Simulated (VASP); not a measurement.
# How long does r²SCAN take for KTeO3?

The system is a crystal of composition KTeO3. A relaxation of cell and atoms at the r²SCAN level (5 atoms, 11×11×11 k mesh) needed 12 min in VASP, with 1 MPI rank on an AMD EPYC (Zen 5).

Starting cell: 5 atoms, space group Pm-3m, edges of 4.110 Å, angles of 90°, 13.89 Å³ per atom. Relaxations of cell and atoms, run with VASP 6.6.1. Settings: plane waves to 600 eV with PAW (K_sv, O, Te); no spin polarisation.

| Method | k mesh | Relaxed volume (Å³/atom) | Gap (eV) | Wall time | Hardware |
| --- | --- | --- | --- | --- | --- |
| PBEsol | 5×5×5 | 13.57 | none | 48 s | 1 MPI rank, Intel Xeon Platinum 8488C (Sapphire Rapids) |
| r²SCAN | 11×11×11 | 13.49 | none | 12 min | 1 MPI rank, AMD EPYC (Zen 5) |

No ratio is drawn from the two times, since the runs differ in hardware and settings. The time of r²SCAN includes a first step with PBE, which took 51 s.

Each step of the r²SCAN run was launched with `mpirun -np 1 vasp_std > vasp.out`.

Each time is the wall time of a single run on a shared host, where other jobs can slow it. The results hold for the settings shown, and need not be converged.
